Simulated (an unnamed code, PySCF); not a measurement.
# C4H7N at 4 levels of theory: results, times and hardware

C4H7N (SMILES C=CC=NC) has 12 atoms, and is taken here as neutral and with spin multiplicity 1. A run at the CCSD(T)/def2-SVP level (105 basis functions) took 3.6 s in the unnamed code, on 4 threads of an AMD EPYC 9R14 (Zen 4).

Neighbour distances: C–N 1.28 to 1.44 Å, C–C 1.34 to 1.47 Å, C–H 1.09 to 1.11 Å. Single points, computed with the unnamed code. Hardware for each run: 4 threads of an AMD EPYC 9R14 (Zen 4).
- MP2 (def2-TZVPP, 253 functions; 5 frozen orbitals): 2.4 s; energy −210.88440 hartree, correlation energy −0.85960 hartree
- CCSD(T) (def2-SVP, 105 functions; 5 frozen orbitals): 3.6 s; energy −210.57325 hartree, correlation energy −0.78422 hartree

No ratio is drawn from the two times, since the runs differ in settings.

Another geometry was used too. Neighbour distances: C–N 1.26 to 1.44 Å, C–C 1.33 to 1.46 Å, C–H 1.08 to 1.09 Å. NMR calculation with field gradients and fields on a grid, computed with PySCF 2.14.0 (with in-house routines). Settings: aug-cc-pVDZ (178 functions); density fitting; PBE0. Result: mean C shielding 84.3 ppm, mean H shielding 26.28 ppm, HOMO–LUMO gap 5.52 eV.

Neighbour distances: C–N 1.26 to 1.44 Å, C–C 1.33 to 1.46 Å, C–H 1.08 to 1.09 Å. Single point, computed with the unnamed code. Settings: def2-SVP (105 functions); no search from other starts. r²SCAN-D4 took 0.66 s on 4 threads of an AMD EPYC 9R14 (Zen 4). Result: energy −211.04848 hartree.

The CCSD(T)/def2-SVP run was launched with `dft run input.yaml --threads 4 --pin off --max-ram 8700MiB --events-out events.jsonl --progress --plain --runs-dir runs`.

Times are wall-clock times, each measured once on a host shared with other jobs, which makes it rough. The times of the unnamed code are those of a development build of December 2026. Unless noted, its times include a search for a lower state from other starts. Results belong to these settings; their convergence is not shown here.
